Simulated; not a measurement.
# The cost of calculations on BaTe2

The system is a crystal of composition BaTe2. A relaxation of cell and atoms at the r²SCAN+rVV10 level (3 atoms, 6×6×6 k mesh) finished in 46 s, on 2 threads of an AMD EPYC 7R13 (Zen 3). Every run below took under a minute.

Starting cell: 3 atoms, space group R-3m, edges of 6.064 Å, angles of 51.5°, 42.07 Å³ per atom. Relaxation of cell and atoms, computed with an electronic-structure code. Settings: plane waves to 500 eV with PAW; a 6×6×6 k mesh; no spin polarisation. r²SCAN+rVV10 took 46 s on 2 threads of an AMD EPYC 7R13 (Zen 3). Result: relaxed volume 43.59 Å³/atom, no gap.

Starting cell: 3 atoms, space group R-3m, edges of 7.492 Å, angles of 34.4°, 39.96 Å³ per atom. Relaxation of cell and atoms, run with an electronic-structure code. Settings: plane waves to 420 eV with PAW; a 6×6×6 k mesh; no spin polarisation. PBEsol took 42 s on 2 threads of an AMD EPYC 7R13 (Zen 3). Result: relaxed volume 42.07 Å³/atom, no gap.

The r²SCAN+rVV10 run was launched with `dft run input.yaml --threads 2 --pin off --max-ram 18432MiB --backend cpu --events-out ev --progress --plain --runs-dir out`.

Each time is the wall time of a single run on a shared host, where other jobs can slow it. The times of the program are those of a development build of December 2026. Results belong to these settings; their convergence is not shown here.
